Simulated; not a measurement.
# How long does CCSD(T) take for C2H6B2?

C2H6B2 (SMILES BC=CB) has 10 atoms, and is taken here as neutral and with spin multiplicity 1. A run at the CCSD(T)/def2-TZVPP level (208 basis functions) took 61 s, on 2 threads of an Arm Neoverse V1.

Neighbour distances: C–C 1.35 Å, B–C 1.54 Å, C–H 1.09 Å, B–H 1.20 Å. Single points, computed with an electronic-structure code. Hardware for each run: 2 threads of an Arm Neoverse V1.

| Method | Basis | Energy (hartree) | Correlation energy (hartree) | HOMO–LUMO gap (eV) | Dipole (D) | Wall time | Notes |
| --- | --- | --- | --- | --- | --- | --- | --- |
| BLYP-D4 | def2-TZVPP (208 functions) | −129.43707 | – | 3.48 | – | 2.1 s |  |
| revPBE-D4 | def2-TZVPP (208 functions) | −129.47098 | – | 3.49 | – | 2.0 s |  |
| B97M-V | def2-TZVPP (208 functions) | −129.51770 | – | 3.87 | – | 9.5 s |  |
| r²SCAN-D4 | def2-TZVPP (208 functions) | −129.40199 | – | 3.88 | 0.14 | 4.7 s | also forces |
| HSE06-D4 | def2-TZVPP (208 functions) | −129.30864 | – | 4.70 | – | 2.9 s |  |
| PBE0-D4 | def2-TZVPP (208 functions) | −129.31799 | – | 5.48 | – | 2.6 s |  |
| r²SCAN0-D4 | def2-TZVPP (208 functions) | −129.39465 | – | 5.74 | – | 4.4 s |  |
| B2PLYP | def2-TZVPP (208 functions) | −129.36468 | – | – | – | 6.0 s | 4 frozen orbitals |
| MP2 | def2-QZVPP (408 functions) | −129.14358 | −0.54968 | – | – | 23 s | 4 frozen orbitals |
| RPA@PBE | def2-TZVPP (208 functions) | −129.47840 | −0.92685 | – | – | 5.5 s | 4 frozen orbitals |
| CCSD(T) | def2-TZVPP (208 functions) | −129.17379 | −0.58594 | – | – | 61 s | 4 frozen orbitals |

At the same numerical settings on the same kind of machine, B2PLYP/def2-TZVPP took about 2.8 times as long as BLYP-D4/def2-TZVPP, RPA@PBE/def2-TZVPP about 2.6 times and CCSD(T)/def2-TZVPP about 28 times. No ratio to BLYP-D4/def2-TZVPP is drawn for r²SCAN-D4/def2-TZVPP or MP2/def2-QZVPP, since the runs differ in settings.

The CCSD(T)/def2-TZVPP run was launched with `dft run in.yaml --threads 2 --pin off --events-out ev --progress --plain --max-ram 4352MiB`.

Times are wall-clock times, each measured once on a host shared with other jobs, which makes it rough. The program was a development build of December 2026, and later builds may differ in speed. Unless noted, its times include a search for a lower state from other starts. Results belong to these settings; their convergence is not shown here.
